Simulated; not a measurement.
# The cost of calculations on SiN2

SiN2 has 3 atoms, and is taken here as neutral and with spin multiplicity 3, which need not be its ground state. A run at the CCSD(T)/def2-QZVPP level (184 basis functions) needed 36 s, on 4 threads of an Arm Neoverse N1. Every run below took under a minute.

Neighbour distances: Si–N 1.74 Å, N–N 1.14 Å. Single points, computed with an electronic-structure code. Settings: unrestricted.

| Method | Basis | Energy (hartree) | Correlation energy (hartree) | Wall time | Hardware | Notes |
| --- | --- | --- | --- | --- | --- | --- |
| LDA | cc-pVDZ (46 functions) | −396.89885 | – | 0.33 s | 1 thread, Intel Xeon 6975P-C (Granite Rapids) |  |
| PBE | cc-pVDZ (46 functions) | −398.67392 | – | 0.54 s | 1 thread, Intel Xeon 6975P-C (Granite Rapids) |  |
| B97M-V | cc-pVDZ (46 functions) | −398.84665 | – | 1.8 s | 1 thread, Intel Xeon 6975P-C (Granite Rapids) |  |
| r²SCAN | cc-pVDZ (46 functions) | −398.85317 | – | 1.2 s | 1 thread, Intel Xeon 6975P-C (Granite Rapids) |  |
| HF | cc-pVDZ (46 functions) | −397.79093 | – | 0.42 s | 1 thread, Intel Xeon 6975P-C (Granite Rapids) |  |
| B3LYP | cc-pVDZ (46 functions) | −398.94976 | – | 0.72 s | 1 thread, Intel Xeon 6975P-C (Granite Rapids) |  |
| PBE0 | cc-pVDZ (46 functions) | −398.68783 | – | 0.72 s | 1 thread, Intel Xeon 6975P-C (Granite Rapids) |  |
| ωB97M-V | cc-pVDZ (46 functions) | −398.88407 | – | 2.3 s | 1 thread, Intel Xeon 6975P-C (Granite Rapids) |  |
| B2PLYP | cc-pVDZ (46 functions) | −398.70898 | – | 0.90 s | 1 thread, Intel Xeon 6975P-C (Granite Rapids) | 7 frozen orbitals |
| RPA@PBE | cc-pVDZ (46 functions) | −398.34303 | −0.58882 | 0.84 s | 1 thread, Intel Xeon 6975P-C (Granite Rapids) | 7 frozen orbitals |
| CCSD(T) | cc-pVDZ (46 functions) | −398.19019 | −0.39925 | 1.7 s | 1 thread, Intel Xeon 6975P-C (Granite Rapids) | 7 frozen orbitals |
| CCSD(T) | def2-TZVPP (104 functions) | −398.31682 | −0.48397 | 6.0 s | 1 × NVIDIA H100 + 2 threads, AMD EPYC 7R13 (Zen 3) | 7 frozen orbitals |
| CCSD(T) | def2-QZVPP (184 functions) | −398.35777 | −0.51232 | 36 s | 4 threads, Arm Neoverse N1 | 7 frozen orbitals |
| CCSDT(Q) | cc-pVDZ (46 functions) | −398.19387 | −0.40293 | 23 s | 1 thread, Intel Xeon 6975P-C (Granite Rapids) | 7 frozen orbitals |

No ratio to PBE/cc-pVDZ is drawn for the higher levels, because of different hardware or settings or searches for a lower state. ⟨S²⟩ of the unrestricted determinant reaches 2.29, against 2.00 for a pure spin state. CCSDT(Q)/cc-pVDZ lies 3.68 millihartree below CCSD(T)/cc-pVDZ. The T1 diagnostic reaches 0.047, so coupled cluster is less dependable here than usual.

The CCSD(T)/def2-QZVPP run was launched with `dft run in.yaml --threads 4 --pin off --events-out ev --progress --plain --max-ram 9574MiB`.

Each time is the wall time of a single run on a shared host, where other jobs can slow it. Other jobs may have used the GPU too. The times of the program are those of a development build of December 2026. Unless noted, its times include a search for a lower state from other starts. The results hold for the settings shown, and need not be converged.
